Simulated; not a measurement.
# Timings for AgCu3O2: PBEsol and HSE06

The system is a periodic cell of composition AgCu3O2. A run at the HSE06 level (48 atoms, 1×1×1 shifted k mesh) took 26 s, on one NVIDIA GB300 GPU and 8 threads of an Arm Neoverse V2. Every run below took under a minute.

Cell: 48 atoms, space group P1, edges of 8.691 Å, angles of 90°, 13.68 Å³ per atom. Single point with forces, populations and analysis of states, run with an electronic-structure code. Settings: plane waves to 420 eV with PAW; a 1×1×1 shifted k mesh; no spin polarisation; symmetry off. HSE06 took 26 s on one NVIDIA GB300 GPU and 8 threads of an Arm Neoverse V2. Result: gap 2.32 eV, largest force 0.110 eV/Å.

At one k point in this cell, the results of HSE06 may be off.

Starting cell: 48 atoms, space group P1, edges of 8.687 Å, angles of 90°, 13.66 Å³ per atom. Relaxation of the atoms and part of the cell, computed with an electronic-structure code. Further output: populations. Settings: plane waves to 420 eV with PAW; a 1×1×1 shifted k mesh; no spin polarisation; symmetry off. PBEsol took 7.8 s on one NVIDIA GB300 GPU and 8 threads of an Arm Neoverse V2. Result: relaxed volume 13.68 Å³/atom, gap 0.87 eV.

The HSE06 run was launched with `dft run in.yaml --threads 8 --pin off --max-ram 118750MiB --runs-dir r --events-out ev --progress --plain --backend cuda --devices 0,`.

Times are wall-clock times, each measured once on a host shared with other jobs, which makes it rough. Other jobs may have used the GPU too. The times of the program are those of a development build of December 2026. Gaps are read on the k mesh, which can miss the band edges. The 1×1×1 mesh is coarse, and a denser one would cost more. The results hold for the settings shown, and need not be converged.
